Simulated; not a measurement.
# The cost of calculations on CH7GaSe

CH7GaSe has 10 atoms, and is taken here as neutral and with spin multiplicity 1. A run at the CCSD(T)/def2-TZVPP level (225 basis functions) needed 19 s, on 8 threads of an Intel Xeon 6975P-C (Granite Rapids).

Neighbour distances: Ga–Se 2.33 Å, Se–H 1.47 Å, Ga–H 1.56 Å, C–H 1.09 Å. No bond of normal length joins GaH3Se and CH4, which come within 2.90 Å. The geometry need not be a minimum. Single points, run with an electronic-structure code. Each run used 8 threads of an Intel Xeon 6975P-C (Granite Rapids).

| Method | Basis | Energy (hartree) | Correlation energy (hartree) | HOMO–LUMO gap (eV) | Wall time | Notes |
| --- | --- | --- | --- | --- | --- | --- |
| LDA | def2-TZVPP (225 functions) | −4361.87414 | – | – | 0.40 s |  |
| PBE-D4 | def2-TZVPP (225 functions) | −4368.04506 | – | – | 0.55 s |  |
| B97M-V | def2-TZVPP (225 functions) | −4367.96261 | – | – | 1.9 s |  |
| r²SCAN-D4 | def2-TZVPP (225 functions) | −4368.71520 | – | – | 0.95 s |  |
| HF | STO-3G (48 functions) | −4315.92642 | – | – | 0.10 s |  |
| B3LYP-D4 | def2-TZVPP (225 functions) | −4368.87352 | – | – | 0.75 s |  |
| PBE0-D4 | def2-TZVPP (225 functions) | −4368.17531 | – | 5.91 | 0.90 s |  |
| ωB97M-V | def2-TZVPP (225 functions) | −4368.47802 | – | – | 2.0 s |  |
| PBE-QIDH | def2-TZVPP (225 functions) | −4367.51281 | – | – | 1.4 s | 19 frozen orbitals |
| MP2 | def2-QZVPP (445 functions) | −4366.44387 | −1.27376 | – | 6.0 s | 19 frozen orbitals |
| RPA@PBE | def2-TZVPP (225 functions) | −4366.18740 | −1.16679 | – | 1.2 s | 19 frozen orbitals |
| CCSD(T) | def2-TZVPP (225 functions) | −4365.85009 | −0.77018 | – | 19 s | 19 frozen orbitals |

On like hardware and at like settings, PBE-QIDH/def2-TZVPP took about 0.76 times as long as B97M-V/def2-TZVPP, RPA@PBE/def2-TZVPP about 0.66 times and CCSD(T)/def2-TZVPP about 9.7 times. A ratio under one can come from fewer iterations or a quieter host. No ratio to B97M-V/def2-TZVPP is drawn for B3LYP-D4/def2-TZVPP, PBE0-D4/def2-TZVPP or MP2/def2-QZVPP, because of different settings or a very short run.

The CCSD(T)/def2-TZVPP run was launched with `dft run in.yaml --threads 8 --pin off --events-out ev --progress --plain --max-ram 19148MiB`.

Times are wall-clock times, each measured once on a host shared with other jobs, which makes it rough. The program was a development build of December 2026, and later builds may differ in speed. Unless noted, its times include a search for a lower state from other starts. The results hold for the settings shown, and need not be converged.
